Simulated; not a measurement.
# What r²SCAN and CCSD(T) cost for C4H3NS

C4H3NS (SMILES CC(=C=S)C#N) has 9 atoms, and is taken here as neutral and with spin multiplicity 1. A run at the CCSD(T)/def2-SVP level (103 basis functions) finished in 6.6 s, on 2 threads of an Intel Xeon 6975P-C (Granite Rapids). Every run below took under ten seconds.

Neighbour distances: C–S 1.55 Å, C–N 1.16 Å, C–C 1.33 to 1.51 Å, C–H 1.10 Å. Single points, run with an electronic-structure code. Hardware for each run: 2 threads of an Intel Xeon 6975P-C (Granite Rapids).

| Method | Basis | Energy (hartree) | Correlation energy (hartree) | Wall time | Notes |
| --- | --- | --- | --- | --- | --- |
| MP2 | def2-TZVPP (239 functions) | −606.20794 | −0.98240 | 4.8 s | 10 frozen orbitals |
| CCSD(T) | def2-SVP (103 functions) | −605.72390 | −0.87277 | 6.6 s | 10 frozen orbitals |

No ratio is drawn from the two times, since the runs differ in settings.

Another geometry was used too. Neighbour distances: C–S 1.55 Å, C–N 1.15 Å, C–C 1.31 to 1.51 Å, C–H 1.09 Å. Single point, run with an electronic-structure code. Settings: def2-SVP (103 functions); no search from other starts. r²SCAN-D4 took 0.82 s on 2 threads of an Intel Xeon 6975P-C (Granite Rapids). Result: energy −606.68076 hartree.

The CCSD(T)/def2-SVP run was launched with `dft run input.yaml --threads 2 --pin off --max-ram 4350MiB --events-out events.jsonl --progress --plain --runs-dir runs`.

Times are wall-clock times, each measured once on a shared host, where other jobs can slow it. The times of the program are those of a development build of December 2026. Unless noted, its times include a search for a lower state from other starts. The results hold for the settings shown, and need not be converged.
